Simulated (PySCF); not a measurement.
# C5H8O2S: results and run times by method

C5H8O2S (SMILES CC#CCS(C)(=O)=O) has 16 atoms, and is taken here as neutral and with spin multiplicity 1. An NMR calculation at the PBE0/pcSseg-1 level (183 basis functions) needed 32 s in PySCF, on 1 thread of an Arm Neoverse V2. Every run below took under a minute.

Neighbour distances: S–O 1.43 to 1.44 Å, C–S 1.82 to 1.84 Å, C–C 1.20 to 1.44 Å, C–H 1.08 to 1.09 Å. NMR calculations, computed with PySCF 2.14.0 (with in-house routines). Settings: density fitting. Each one ran with 1 thread of an Arm Neoverse V2.

| Method | Basis | Mean C shielding (ppm) | Mean H shielding (ppm) | HOMO–LUMO gap (eV) | Wall time | Notes |
| --- | --- | --- | --- | --- | --- | --- |
| LDA | aug-cc-pVDZ (260 functions) | 142.9 | 28.45 | 5.50 | 51 s | also field gradients |
| HCTH407 | MINI (52 functions) | 176.8 | 27.94 | 4.33 | 9.5 s |  |
| PBE0 | pcSseg-1 (183 functions) | 132.8 | 29.00 | 7.92 | 32 s | also field gradients and fields on a grid |

No ratio to LDA/aug-cc-pVDZ is drawn for PBE0/pcSseg-1, since the runs differ in settings.

Times are wall-clock times, each measured once on a host shared with other jobs, which makes it rough. Results belong to these settings; their convergence is not shown here.
